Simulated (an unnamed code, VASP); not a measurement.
# The cost of calculations on ZrOs2

The system is a crystal of composition ZrOs2. A relaxation of the atoms at the r²SCAN level (12 atoms, 8×8×4 k mesh) finished in 4.9 min in the unnamed code, on 2 threads of an Arm Neoverse V2, building on an earlier run.

Starting cell: 12 atoms, space group P6_3/mmc, edges of 5.252, 5.252 and 8.630 Å, angles of 90°, 90° and 120°, 17.18 Å³ per atom. Relaxation of the atoms, computed with the unnamed code. Further output: DOS, Bader charges, populations and fields on a grid. Settings: plane waves to 500 eV with PAW; an 8×8×4 k mesh; no spin polarisation; started from an earlier run. r²SCAN took 4.9 min on 2 threads of an Arm Neoverse V2. Result: no gap.

Another cell: 12 atoms, space group P6_3/mmc, edges of 5.209, 5.209 and 8.588 Å, angles of 90°, 90° and 120°, 16.82 Å³ per atom. Single point with forces, stress and fields on a grid, run with VASP 6.6.1. Settings: plane waves to 520 eV with PAW (Os, Zr_sv); a 6×6×2 k mesh; no spin polarisation; PBE. Result: no gap, pressure 1.9 GPa, largest force 0.070 eV/Å.

The r²SCAN run was launched with `dft run input.yaml --threads 2 --pin off --max-ram 3584MiB --backend cpu --events-out ev --progress --plain --runs-dir out`.

Each time is the wall time of a single run on a host shared with other jobs, which makes it rough. The times of the unnamed code are those of a development build of December 2026. The results hold for the settings shown, and need not be converged.
